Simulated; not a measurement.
How long does CCSD(T) take for SiH2OBr?

SiH2OBr has 5 atoms, and is taken here with a charge of −1 and with spin multiplicity 1. A run at the CCSD(T)/def2-TZVPPD level (179 basis functions) needed 4.0 min, on 2 threads of an Arm Neoverse V1.

Neighbour distances: Si–Br 2.38 Å, O–H 0.96 to 0.99 Å. No bond of normal length joins H2O and SiBr, which come within 2.53 Å. Single points, computed with an electronic-structure code. Settings: def2-TZVPPD (179 functions). Each run used 2 threads of an Arm Neoverse V1.

Method     Energy (hartree)  Correlation energy (hartree)  HOMO–LUMO gap (eV)  Wall time  Notes
PBE-D4     −2939.51981       –                             –                   4.3 s
r²SCAN-D4  −2940.04146       –                             –                   9.0 s
B3LYP-D4   −2940.18747       –                             –                   6.5 s
PBE0-D4    −2939.62870       –                             1.34                7.5 s
ωB97M-V    −2939.94013       –                             –                   34 s
CCSD(T)    −2938.10669       −0.70212                      –                   4.0 min    15 frozen orbitals

On like hardware and at like settings, r²SCAN-D4 took about 2.1 times as long as PBE-D4, ωB97M-V about 7.8 times and CCSD(T) about 56 times. The highest filled level lies above zero in at least one run, where the extra charge is then held only by the finite basis.

The CCSD(T) run was launched with:
    dft run in.yaml --threads 2 --pin off --events-out ev --progress --plain --max-ram 4352MiB

Each time is the wall time of a single run on a shared host, where other jobs can slow it. The program was a development build of December 2026, and later builds may differ in speed. Unless noted, its times include a search for a lower state from other starts. Results belong to these settings; their convergence is not shown here.
